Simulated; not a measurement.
How long does CCSD(T) take for BeGaSiSbH4?

BeGaSiSbH4 has 8 atoms, and is taken here as neutral and with spin multiplicity 1. A run at the CCSD(T)/def2-SVP level (105 basis functions) took 29 s, on 2 threads of an Intel Xeon at 2.7 GHz. Every run below took under a minute.

Neighbour distances include: Si–Sb 2.58 Å, Be–Sb 2.40 Å, Be–Ga 2.53 Å, Sb–H 1.72 Å. Single points, run with an electronic-structure code. Settings: core potential. Each run used 2 threads of an Intel Xeon at 2.7 GHz.

Method   Basis                       Energy (hartree)  Correlation energy (hartree)  Wall time  Notes
MP2      def2-TZVPP (215 functions)  −2469.13107       −0.74093                      16 s       18 frozen orbitals
CCSD(T)  def2-SVP (105 functions)    −2468.50801       −0.49410                      29 s       18 frozen orbitals

No ratio is drawn from the two times, since the runs differ in settings.

The CCSD(T)/def2-SVP run was launched with:
    dft run input.yaml --threads 2 --pin off --max-ram 4350MiB --events-out events.jsonl --progress --plain --runs-dir runs

Times are wall-clock times, each measured once on a shared host, where other jobs can slow it. The times of the program are those of a development build of December 2026. Unless noted, its times include a search for a lower state from other starts. The results hold for the settings shown, and need not be converged.
